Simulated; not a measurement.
# The cost of calculations on C5H4ClN

C5H4ClN (SMILES C=C(Cl)C#CC=N) has 11 atoms, and is taken here as neutral and with spin multiplicity 1. A run at the r²SCAN-D4/def2-SVP level (122 basis functions) finished in 2.7 s, on 2 threads of an Intel Xeon at 2.7 GHz. Every run below took under ten seconds.

Neighbour distances include: C–Cl 1.74 Å, C–N 1.26 Å, C–C 1.21 to 1.42 Å, N–H 1.02 Å. Single points, computed with an electronic-structure code. Each run used 2 threads of an Intel Xeon at 2.7 GHz.
- r²SCAN-D4 (def2-SVP, 122 functions; no search from other starts): 2.7 s; energy −707.27167 hartree
- HF (STO-3G, 43 functions): 0.43 s; energy −697.49576 hartree

No cost ratio is given, since the runs differ in settings.

The r²SCAN-D4/def2-SVP run was launched with `dft run input.yaml --threads 2 --pin off --max-ram 4350MiB --events-out events.jsonl --progress --plain --runs-dir runs`.

Each time is the wall time of a single run on a shared host, where other jobs can slow it. The program was a development build of December 2026, and later builds may differ in speed. Unless noted, its times include a search for a lower state from other starts. Results belong to these settings; their convergence is not shown here.
